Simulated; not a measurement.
# Timings for MnSiO: PBE and r²SCAN

The system is a crystal of composition MnSiO. A run at the r²SCAN level (6 atoms, 12×6×6 k mesh) finished in 2.1 min, on 1 thread of an Intel Xeon at 2.7 GHz. Every run below took under five minutes.

Cell: 6 atoms, space group Pmmn, edges of 2.774, 5.133 and 4.982 Å, angles of 90°, 11.82 Å³ per atom. Single points with forces, stress and populations, run with an electronic-structure code. Settings: a 12×6×6 k mesh; spin-polarised. Each one ran with 1 thread of an Intel Xeon at 2.7 GHz.

| Method | Basis | Gap (eV) | Pressure (GPa) | Largest force (eV/Å) | Net moment (μB) | Wall time | Notes |
| --- | --- | --- | --- | --- | --- | --- | --- |
| PBE | PAW, 420 eV | none | 0.0 | 0.004 | 5.23 | 3.2 min | also bands on a path, DOS, Bader charges and fields on a grid |
| r²SCAN | PAW, 500 eV | none | 2.2 | 0.567 | 6.10 | 2.1 min |  |

No cost ratio is given, since the runs differ in settings.

The r²SCAN run was launched with `dft run input.yaml --threads 1 --pin off --max-ram 2560MiB --backend cpu --events-out ev --progress --plain --runs-dir out`.

Each time is the wall time of a single run on a shared host, where other jobs can slow it. The program was a development build of December 2026, and later builds may differ in speed. With spin, its times can include a search for a lower state. Some runs may not have reached the lowest state. Results belong to these settings; their convergence is not shown here.
